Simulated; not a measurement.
# Timings for Ge3S4: PBE, CCSD(T) and more

Ge3S4 has 7 atoms, and is taken here as neutral and with spin multiplicity 1. A run at the CCSD(T)/def2-SVP level (168 basis functions) finished in 21 s, on 4 threads of an AMD EPYC 9R45 (Zen 5), building on an earlier run. Every run below took under a minute.

Neighbour distances: Ge–S 2.05 to 2.29 Å. Single points, run with an electronic-structure code. Settings: no search from other starts; started from an earlier run. Hardware for each run: 4 threads of an AMD EPYC 9R45 (Zen 5).

| Method | Basis | Energy (hartree) | Correlation energy (hartree) | HOMO–LUMO gap (eV) | Dipole (D) | Wall time | Notes |
| --- | --- | --- | --- | --- | --- | --- | --- |
| PBE-D4 | def2-TZVP (292 functions) | −7822.43635 | – | 1.50 | 4.12 | 2.3 s | also forces |
| r²SCAN-D4 | def2-TZVP (292 functions) | −7823.88922 | – | 1.71 | – | 4.0 s |  |
| PBE0-D4 | def2-TZVP (292 functions) | −7822.69414 | – | 3.15 | – | 6.0 s |  |
| r²SCAN0-D4 | def2-TZVP (292 functions) | −7823.80064 | – | 3.28 | – | 7.0 s |  |
| ωB97X-V | def2-TZVP (292 functions) | −7823.17099 | – | 7.13 | – | 9.0 s |  |
| CCSD(T) | def2-SVP (168 functions) | −7816.29219 | −1.20337 | – | – | 21 s | 47 frozen orbitals |

No ratio to PBE-D4/def2-TZVP is drawn for the higher levels, since the runs differ in settings.

The CCSD(T)/def2-SVP run was launched with `dft run in.yaml --threads 4 --pin off --events-out ev --progress --plain --max-ram 4787MiB`.

Each time is the wall time of a single run on a shared host, where other jobs can slow it. The program was a development build of December 2026, and later builds may differ in speed. Results belong to these settings; their convergence is not shown here.
